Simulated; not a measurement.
# What HF and r²SCAN cost for InSi3H4F

InSi3H4F has 9 atoms, and is taken here as neutral and with spin multiplicity 1. A run at the r²SCAN-D4/def2-SVP level (114 basis functions) needed 2.5 s, on 2 threads of an Intel Xeon Platinum 8259CL (Cascade Lake).

Neighbour distances: In–Si 2.89 Å, Si–Si 2.31 to 2.32 Å, Si–F 1.72 Å, Si–H 1.47 to 1.51 Å. No bond of normal length joins InSi3H3F and H, which come within 2.38 Å. Single points, run with an electronic-structure code. Each one ran with 2 threads of an Intel Xeon Platinum 8259CL (Cascade Lake).

| Method | Basis | Energy (hartree) | HOMO–LUMO gap (eV) | Wall time | Notes |
| --- | --- | --- | --- | --- | --- |
| r²SCAN-D4 | def2-SVP (114 functions) | −1160.39935 | 0.93 | 2.5 s | no search from other starts; core potential |
| HF | STO-3G (63 functions) | −6639.84617 | – | 1.4 s |  |

No cost ratio is given, since the runs differ in settings.

The r²SCAN-D4/def2-SVP run was launched with `dft run input.yaml --threads 2 --pin off --max-ram 4350MiB --events-out events.jsonl --progress --plain --runs-dir runs`.

Times are wall-clock times, each measured once on a host shared with other jobs, which makes it rough. The program was a development build of December 2026, and later builds may differ in speed. Unless noted, its times include a search for a lower state from other starts. The results hold for the settings shown, and need not be converged.
